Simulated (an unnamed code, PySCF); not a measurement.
How long does CCSD(T) take for C3H9Si?

C3H9Si has 13 atoms, and is taken here as neutral and with spin multiplicity 2. A run at the CCSD(T)/def2-TZVPP level (261 basis functions) needed 6.5 s in the unnamed code, on one NVIDIA H100 GPU and 11 threads of an AMD EPYC 7R13 (Zen 3).

Neighbour distances: Si–C 1.88 Å, C–H 1.09 to 1.10 Å. The geometry need not be a minimum. Single points, computed with the unnamed code. Settings: unrestricted.

Method     Basis                       Energy (hartree)  Correlation energy (hartree)  Wall time  Hardware                                             Notes
LDA        def2-TZVPP (261 functions)  −406.93811        –                             2.4 s      11 threads, AMD EPYC 7R13 (Zen 3)
PBE-D4     def2-TZVPP (261 functions)  −408.94511        –                             2.9 s      11 threads, AMD EPYC 7R13 (Zen 3)
B97M-V     def2-TZVPP (261 functions)  −409.19244        –                             6.0 s      11 threads, AMD EPYC 7R13 (Zen 3)
r²SCAN-D4  def2-TZVPP (261 functions)  −409.16537        –                             3.6 s      11 threads, AMD EPYC 7R13 (Zen 3)
B3LYP-D4   def2-TZVPP (261 functions)  −409.31007        –                             3.9 s      11 threads, AMD EPYC 7R13 (Zen 3)
PBE0-D4    def2-TZVPP (261 functions)  −408.99938        –                             4.4 s      11 threads, AMD EPYC 7R13 (Zen 3)
ωB97M-V    def2-TZVPP (261 functions)  −409.15736        –                             7.0 s      11 threads, AMD EPYC 7R13 (Zen 3)
PBE-QIDH   def2-TZVPP (261 functions)  −408.88971        –                             6.0 s      11 threads, AMD EPYC 7R13 (Zen 3)                    8 frozen orbitals
MP2        def2-QZVPP (511 functions)  −408.52166        −0.68486                      5.5 s      1 × NVIDIA H100 + 11 threads, AMD EPYC 7R13 (Zen 3)  8 frozen orbitals
RPA@PBE    def2-TZVPP (261 functions)  −408.91478        −1.13527                      7.5 s      11 threads, AMD EPYC 7R13 (Zen 3)                    8 frozen orbitals
CCSD(T)    def2-TZVPP (261 functions)  −408.54590        −0.72386                      6.5 s      1 × NVIDIA H100 + 11 threads, AMD EPYC 7R13 (Zen 3)  8 frozen orbitals

No ratio to PBE-D4/def2-TZVPP is drawn for the higher levels, because of different hardware or settings or searches for a lower state. A busy host probably lengthened several of these runs.

Another geometry was used too. Neighbour distances: Si–C 1.89 Å, C–H 1.10 Å. Single points, run with PySCF 2.14.0 (with in-house routines). Settings: unrestricted; density fitting.

Method         Basis                      Energy (hartree)  Dipole (D)
BP86-D3(BJ)    def2-TZVP (184 functions)  −409.30269        0.70
r²SCAN-D3(BJ)  cc-pVDZ (105 functions)    −409.10392        0.66
HF             def2-TZVP (184 functions)  −407.81765        0.55
PBE0-D3(BJ)    def2-TZVP (184 functions)  −408.99659        0.68

Neighbour distances at the start: Si–C 1.87 Å, C–H 1.09 to 1.10 Å. Geometry optimisation, computed with the unnamed code. Settings: def2-TZVP (184 functions); unrestricted. PBE0-D4 took 19 s on one NVIDIA H100 GPU and 11 threads of an AMD EPYC 7R13 (Zen 3). Result: energy −408.99623 hartree, dipole 0.69 D.

The CCSD(T)/def2-TZVPP run was launched with:
    dft run in.yaml --threads 11 --pin off --events-out ev --progress --plain --max-ram 174080MiB --backend cuda --devices 0, --max-vram 75GiB

Times are wall-clock times, each measured once on a shared host, where other jobs can slow it. The times of the unnamed code are those of a development build of December 2026. Unless noted, its times include a search for a lower state from other starts. Results belong to these settings; their convergence is not shown here.
